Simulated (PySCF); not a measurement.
# Timings for C6H11O: HCTH407, PBE0 and more

C6H11O (SMILES CCCC1CC1[O-]) has 18 atoms, and is taken here with a charge of −1 and with spin multiplicity 1. An NMR calculation at the PBE0/IGLO-II level (220 basis functions) needed 30 s in PySCF, on 1 thread of an AMD EPYC 7B13 (Zen 3). Every run below took under a minute.

Neighbour distances: C–O 1.28 Å, C–C 1.51 to 1.54 Å, C–H 1.08 to 1.13 Å. NMR calculations, run with PySCF 2.14.0 (with in-house routines). Settings: density fitting. Each one ran with 1 thread of an AMD EPYC 7B13 (Zen 3).

| Method | Basis | Mean C shielding (ppm) | Mean H shielding (ppm) | HOMO–LUMO gap (eV) | Wall time | Notes |
| --- | --- | --- | --- | --- | --- | --- |
| HCTH407 | cc-pVDZ (153 functions) | 157.9 | 30.61 | 1.79 | 32 s | also field gradients and a triplet excitation |
| B97-2 | 3-21G (85 functions) | 177.0 | 32.22 | 4.82 | 8.6 s | also field gradients and a triplet excitation |
| PBE0 | IGLO-II (220 functions) | 152.7 | 31.10 | 3.91 | 30 s |  |

No ratio to HCTH407/cc-pVDZ is drawn for B97-2/3-21G or PBE0/IGLO-II, since the runs differ in settings.

Times are wall-clock times, each measured once on a host shared with other jobs, which makes it rough. The results hold for the settings shown, and need not be converged.
